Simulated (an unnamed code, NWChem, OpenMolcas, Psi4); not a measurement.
# C4H6: results and run times by method

C4H6 has 10 atoms, and is taken here with a charge of +1 and with spin multiplicity 2. A run at the CCSD(T)/def2-SVP level (86 basis functions) took 71 s in the unnamed code, on 1 thread of an Arm Neoverse V1.

Neighbour distances: C–C 1.33 to 1.56 Å, C–H 1.08 to 1.09 Å. Single points, computed with the unnamed code. Settings: def2-SVP (86 functions); unrestricted. Hardware for each run: 1 thread of an Arm Neoverse V1.

| Method | Energy (hartree) | Correlation energy (hartree) | Wall time | Notes |
| --- | --- | --- | --- | --- |
| PBE | −155.29690 | – | 12 s |  |
| revPBE | −155.47219 | – | 11 s |  |
| r²SCAN | −155.41019 | – | 18 s |  |
| HF | −154.48467 | – | 3.6 s |  |
| B3LYP | −155.51282 | – | 12 s |  |
| HSE06 | −155.31280 | – | 12 s |  |
| PBE0 | −155.32227 | – | 12 s |  |
| B2PLYP | −155.32383 | – | 12 s | 4 frozen orbitals |
| MP2 | −154.97296 | −0.48829 | 4.2 s | 4 frozen orbitals |
| RPA@PBE | −155.29544 | −0.84788 | 23 s | 4 frozen orbitals |
| CCSD(T) | −155.04081 | −0.55614 | 71 s | 4 frozen orbitals |

No ratio to PBE is drawn for the higher levels, because of different settings or searches for a lower state. MP2 gives 88 % of the correlation energy of CCSD(T).

The geometry is the same as above. Single points, computed with Psi4 1.11. Settings: def2-SVP (86 functions); unrestricted.

| Method | Energy (hartree) | Correlation energy (hartree) | Notes |
| --- | --- | --- | --- |
| PBE | −155.29690 | – |  |
| r²SCAN | −155.41019 | – |  |
| HF | −154.48467 | – |  |
| ωB97M-V | −155.42415 | – |  |
| DSD-PBEP86 | −155.14933 | – | 4 frozen orbitals; density fitting for correlation |
| MP2 | −154.97296 | −0.48829 | 4 frozen orbitals |
| MP3 | −155.01666 | −0.53199 | 4 frozen orbitals |
| CCSD | −155.02323 | −0.53856 | 4 frozen orbitals |

MP2 gives 91 % of the correlation energy of CCSD.

The geometry is the same as above. Single points, run with NWChem 7.3.0. Settings: def2-SVP (86 functions); unrestricted.

| Method | Energy (hartree) | Correlation energy (hartree) | Notes |
| --- | --- | --- | --- |
| PBE | −155.29690 | – |  |
| r²SCAN | −155.41019 | – |  |
| HF | −154.48467 | – |  |
| PBE0 | −155.32227 | – |  |
| B2PLYP | −155.32383 | – | 4 frozen orbitals |
| MP2 | −154.97296 | −0.48829 | 4 frozen orbitals |
| MP3 | −155.01666 | −0.53199 | 4 frozen orbitals |

The geometry is the same as above. Single points, computed with OpenMolcas 26.06. Settings: def2-SVP (86 functions); unrestricted. Each run used 1 thread of an Arm Neoverse V2.

| Method | Energy (hartree) |
| --- | --- |
| PBE | −155.29690 |
| r²SCAN | −155.41018 |
| HF | −154.48467 |
| B3LYP | −155.51282 |

The CCSD(T) run was launched with `dft run job.yaml --threads 1 --pin off --max-ram 3480MiB --events-out events.jsonl --progress --plain --runs-dir runs`.

Each time is the wall time of a single run on a shared host, where other jobs can slow it. The unnamed code was a development build of December 2026, and later builds may differ in speed. Unless noted, its times include a search for a lower state from other starts. The results hold for the settings shown, and need not be converged.
